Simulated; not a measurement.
# Ti3Sn2: results and run times by method

The system is a crystal of composition Ti3Sn2. A relaxation of cell and atoms at the r²SCAN level (10 atoms, 4×4×6 k mesh) took 84 s, on 2 threads of a virtual AMD Turin (Zen 5). Every run below took under five minutes.

Starting cell: 10 atoms, space group P4/mbm, edges of 7.069, 7.069 and 3.699 Å, angles of 90°, 18.49 Å³ per atom. Relaxation of cell and atoms, computed with an electronic-structure code. Settings: plane waves to 500 eV with PAW; a 4×4×6 k mesh; no spin polarisation. r²SCAN took 84 s on 2 threads of a virtual AMD Turin (Zen 5). Result: relaxed volume 19.41 Å³/atom, no gap.

Starting cell: 10 atoms, space group P4/mbm, edges of 7.047, 7.047 and 3.643 Å, angles of 90°, 18.09 Å³ per atom. Relaxation of cell and atoms, computed with an electronic-structure code. Settings: plane waves to 420 eV with PAW; a 4×4×6 k mesh; no spin polarisation. PBEsol took 56 s on 2 threads of an AMD EPYC 7R43 (Zen 3). Result: relaxed volume 18.94 Å³/atom, no gap.

The r²SCAN run was launched with `dft run input.yaml --threads 2 --pin off --max-ram 5120MiB --backend cpu --events-out ev --progress --plain --runs-dir out`.

Each time is the wall time of a single run on a host shared with other jobs, which makes it rough. The times of the program are those of a development build of December 2026. Results belong to these settings; their convergence is not shown here.
